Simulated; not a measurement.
# Timings for C4H9BO2: r²SCAN, CCSD(T) and more

C4H9BO2 (SMILES CC1CCOBO1) has 16 atoms, and is taken here as neutral and with spin multiplicity 1. A run at the CCSD(T)/def2-SVP level (143 basis functions) finished in 34 s, on 4 threads of an Arm Neoverse V1. Every run below took under a minute.

Neighbour distances include: C–O 1.42 to 1.43 Å, B–O 1.36 Å, C–C 1.51 to 1.52 Å, C–H 1.10 to 1.11 Å. Single points, run with an electronic-structure code. Each run used 4 threads of an Arm Neoverse V1.

| Method | Basis | Energy (hartree) | Correlation energy (hartree) | Wall time | Notes |
| --- | --- | --- | --- | --- | --- |
| MP2 | def2-TZVPP (343 functions) | −332.59660 | −1.24428 | 9.3 s | 7 frozen orbitals |
| CCSD(T) | def2-SVP (143 functions) | −332.07365 | −1.09961 | 34 s | 7 frozen orbitals |

No cost ratio is given, since the runs differ in settings.

Another geometry was used too. Neighbour distances include: C–O 1.41 to 1.42 Å, B–O 1.35 Å, C–C 1.53 Å, C–H 1.09 to 1.10 Å. Single point, computed with an electronic-structure code. Settings: def2-SVP (143 functions); no search from other starts. r²SCAN-D4 took 2.1 s on 4 threads of an Arm Neoverse V1. Result: energy −332.79673 hartree.

The CCSD(T)/def2-SVP run was launched with `dft run input.yaml --threads 4 --pin off --max-ram 7830MiB --events-out events.jsonl --progress --plain --runs-dir runs`.

Times are wall-clock times, each measured once on a host shared with other jobs, which makes it rough. The program was a development build of December 2026, and later builds may differ in speed. Unless noted, its times include a search for a lower state from other starts. The results hold for the settings shown, and need not be converged.
